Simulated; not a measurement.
# TiNH3OClF at 11 levels of theory: results, times and hardware

TiNH3OClF (SMILES [NH2][Ti]([OH])([F])[Cl]) has 8 atoms, and is taken here as neutral and with spin multiplicity 1. A run at the CCSD(T)/def2-TZVPP level (241 basis functions) needed 2.0 min, on 4 threads of an Intel Xeon Platinum 8581C (Emerald Rapids). Every run below took under five minutes.

Neighbour distances include: Ti–Cl 2.22 Å, Ti–F 1.76 Å, Ti–O 1.76 Å, Ti–N 1.85 Å. Single points, run with an electronic-structure code. Each one ran with 4 threads of an Intel Xeon Platinum 8581C (Emerald Rapids).

| Method | Basis | Energy (hartree) | Correlation energy (hartree) | HOMO–LUMO gap (eV) | Dipole (D) | Wall time | Notes |
| --- | --- | --- | --- | --- | --- | --- | --- |
| LDA | def2-TZVPP (241 functions) | −1536.53299 | – | 3.45 | – | 0.95 s |  |
| BLYP-D4 | def2-TZVPP (241 functions) | −1541.68195 | – | 3.46 | – | 1.6 s |  |
| B97M-V | def2-TZVPP (241 functions) | −1541.26064 | – | 3.94 | – | 5.5 s |  |
| r²SCAN-D4 | def2-TZVPP (241 functions) | −1541.50687 | – | 3.88 | 2.84 | 3.6 s | also forces |
| HSE06-D4 | def2-TZVPP (241 functions) | −1541.03956 | – | 5.12 | – | 2.7 s |  |
| PBE0-D4 | def2-TZVPP (241 functions) | −1541.06582 | – | 5.91 | – | 2.5 s |  |
| ωB97X-V | def2-TZVPP (241 functions) | −1541.37741 | – | 10.59 | – | 5.5 s |  |
| PBE-QIDH | def2-TZVPP (241 functions) | −1540.83169 | – | – | – | 4.7 s | 13 frozen orbitals |
| MP2 | def2-QZVPP (424 functions) | −1540.23285 | −1.44726 | – | – | 13 s | 13 frozen orbitals |
| RPA@PBE | def2-TZVPP (241 functions) | −1540.68867 | −2.06107 | – | – | 5.5 s | 13 frozen orbitals |
| CCSD(T) | def2-TZVPP (241 functions) | −1540.15917 | −1.41237 | – | – | 2.0 min | 13 frozen orbitals |

At the same numerical settings on the same kind of machine, PBE-QIDH/def2-TZVPP took about 2.9 times as long as BLYP-D4/def2-TZVPP, RPA@PBE/def2-TZVPP about 3.3 times and CCSD(T)/def2-TZVPP about 74 times. No ratio to BLYP-D4/def2-TZVPP is drawn for r²SCAN-D4/def2-TZVPP or MP2/def2-QZVPP, since the runs differ in settings.

The CCSD(T)/def2-TZVPP run was launched with `dft run in.yaml --threads 4 --pin off --events-out ev --progress --plain --max-ram 10444MiB`.

Times are wall-clock times, each measured once on a host shared with other jobs, which makes it rough. The program was a development build of December 2026, and later builds may differ in speed. Unless noted, its times include a search for a lower state from other starts. Results belong to these settings; their convergence is not shown here.
